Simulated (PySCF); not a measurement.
# The cost of calculations on C3H6NS

C3H6NS (SMILES N=CCC[S-]) has 11 atoms, and is taken here with a charge of −1 and with spin multiplicity 1. A TDDFT calculation at the B3LYP/def2-SVPD level (155 basis functions) needed 11 s in PySCF, on 1 thread of an Arm Neoverse V1. Every run below took under a minute.

Neighbour distances include: C–S 1.82 Å, C–N 1.27 Å, C–C 1.49 to 1.53 Å, N–H 1.03 Å. TDDFT calculation with polarisability, computed with PySCF 2.14.0 (with in-house routines). Settings: def2-SVPD (155 functions); density fitting. B3LYP (6 singlets) took 11 s on 1 thread of an Arm Neoverse V1. Result: lowest singlet excitation 2.37 eV, HOMO–LUMO gap 3.06 eV.

The geometry is the same as above. Single point, computed with PySCF 2.14.0 (with in-house routines). Settings: ma-def2-TZVP (217 functions); density fitting; continuum solvent, toluene. M06-2X took 20 s on 1 thread of an Arm Neoverse V1. Result: energy −570.92596 hartree, HOMO–LUMO gap 5.55 eV.

Times are wall-clock times, each measured once on a shared host, where other jobs can slow it. Results belong to these settings; their convergence is not shown here.
